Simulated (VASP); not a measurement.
# How long does r²SCAN take for Co10AlSi24?

The system is a supercell of composition Co10AlSi24. A run at the r²SCAN level (35 atoms, 3×3×2 k mesh) finished in 68 min in VASP, with 1 MPI rank on an Intel Xeon (Emerald Rapids).

Cell: 35 atoms, edges of 7.581, 7.581 and 11.371 Å, angles of 60°, 13.20 Å³ per atom. Single points with forces and stress, run with VASP 6.6.1. Settings: a 3×3×2 k mesh; no spin polarisation.
- PBE (plane waves to 520 eV with PAW (Al, Co, Si)): 31 min with 1 MPI rank on an AMD EPYC (Zen 5); no gap, pressure 2.0 GPa, largest force 0.012 eV/Å
- PBEsol (plane waves to 520 eV with PAW (Al, Co, Si)): 28 min with 1 MPI rank on an AMD EPYC (Zen 5); no gap, pressure −2.2 GPa, largest force 0.122 eV/Å
- r²SCAN (plane waves to 580 eV with PAW (Al, Co, Si)): 68 min with 1 MPI rank on an Intel Xeon (Emerald Rapids); no gap, pressure −2.3 GPa, largest force 0.163 eV/Å

No ratio to PBE is drawn for r²SCAN, since the runs differ in hardware and settings. The time of r²SCAN includes a first step with PBE, which took 26 min.

Each step of the r²SCAN run was launched with `mpirun -np 1 vasp_std > vasp.out`.

Each time is the wall time of a single run on a shared host, where other jobs can slow it. The results hold for the settings shown, and need not be converged.
